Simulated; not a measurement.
# C4H7N3Si: results and run times by method

C4H7N3Si (SMILES C=N[SiH2]c1ncc[nH]1) has 15 atoms, and is taken here as neutral and with spin multiplicity 1. A run at the CCSD(T)/def2-SVP level (151 basis functions) took 44 s, on 4 threads of an Arm Neoverse V1.

Neighbour distances include: Si–N 1.78 Å, Si–C 1.87 Å, C–N 1.27 to 1.38 Å, C–C 1.39 Å. Single points, computed with an electronic-structure code. Each one ran with 4 threads of an Arm Neoverse V1.

| Method | Basis | Energy (hartree) | Correlation energy (hartree) | Wall time | Notes |
| --- | --- | --- | --- | --- | --- |
| MP2 | def2-TZVPP (357 functions) | −609.30210 | −1.35735 | 12 s | 12 frozen orbitals |
| CCSD(T) | def2-SVP (151 functions) | −608.68442 | −1.20486 | 44 s | 12 frozen orbitals |

No ratio is drawn from the two times, since the runs differ in settings.

Another geometry was used too. Neighbour distances include: Si–N 1.75 Å, Si–C 1.87 Å, C–N 1.25 to 1.36 Å, C–C 1.37 Å. Single point, computed with an electronic-structure code. Settings: def2-SVP (151 functions); no search from other starts. r²SCAN-D4 took 2.4 s on 4 threads of an Arm Neoverse V1. Result: energy −609.83612 hartree.

The CCSD(T)/def2-SVP run was launched with `dft run input.yaml --threads 4 --pin off --max-ram 7830MiB --events-out events.jsonl --progress --plain --runs-dir runs`.

Each time is the wall time of a single run on a host shared with other jobs, which makes it rough. The times of the program are those of a development build of December 2026. Unless noted, its times include a search for a lower state from other starts. The results hold for the settings shown, and need not be converged.
